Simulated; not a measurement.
# Ge3H5: results and run times by method

Ge3H5 has 8 atoms, and is taken here as neutral and with spin multiplicity 2. A run at the PBE0-D4/def2-TZVPD level (207 basis functions) took 11 s, on 4 threads of an Arm Neoverse V1, building on an earlier run. Every run below took under a minute.

Neighbour distances: Ge–Ge 2.42 Å, Ge–H 1.59 to 1.60 Å. Single points, computed with an electronic-structure code. Settings: def2-TZVPD (207 functions); unrestricted; no search from other starts; started from an earlier run. Each one ran with 4 threads of an Arm Neoverse V1.

| Method | Energy (hartree) | Wall time |
| --- | --- | --- |
| PBE-D4 | −6233.00631 | 5.0 s |
| r²SCAN-D4 | −6233.92038 | 14 s |
| PBE0-D4 | −6233.16176 | 11 s |

No ratio to PBE-D4 is drawn for r²SCAN-D4 or PBE0-D4, because of a start from an earlier run.

The PBE0-D4 run was launched with `dft run in.yaml --threads 4 --pin off --events-out ev --progress --plain --max-ram 3916MiB`.

Times are wall-clock times, each measured once on a shared host, where other jobs can slow it. The program was a development build of December 2026, and later builds may differ in speed. The results hold for the settings shown, and need not be converged.
